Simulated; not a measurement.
# Timings for HfRe: PBE and r²SCAN

The system is a crystal of composition HfRe. A run at the r²SCAN level (2 atoms, 10×10×10 k mesh) took 2.9 s, on 2 threads of an Arm Neoverse V2.

Cell: 2 atoms, space group Pm-3m, edges of 3.274 Å, angles of 90°, 17.55 Å³ per atom. Single points with forces and stress, computed with an electronic-structure code. Settings: no spin polarisation. Each run used 2 threads of an Arm Neoverse V2.
- PBE (plane waves to 420 eV with PAW; 6×6×6 mesh): 0.65 s; no gap, pressure 0.6 GPa
- r²SCAN (plane waves to 500 eV with PAW; 10×10×10 mesh): 2.9 s; no gap, pressure −2.3 GPa

No ratio is drawn from the two times, since the runs differ in settings.

The r²SCAN run was launched with `dft run input.yaml --threads 2 --pin off --max-ram 2662MiB --backend cpu --events-out ev --progress --plain --runs-dir out`.

Each time is the wall time of a single run on a host shared with other jobs, which makes it rough. The times of the program are those of a development build of December 2026. Results belong to these settings; their convergence is not shown here.
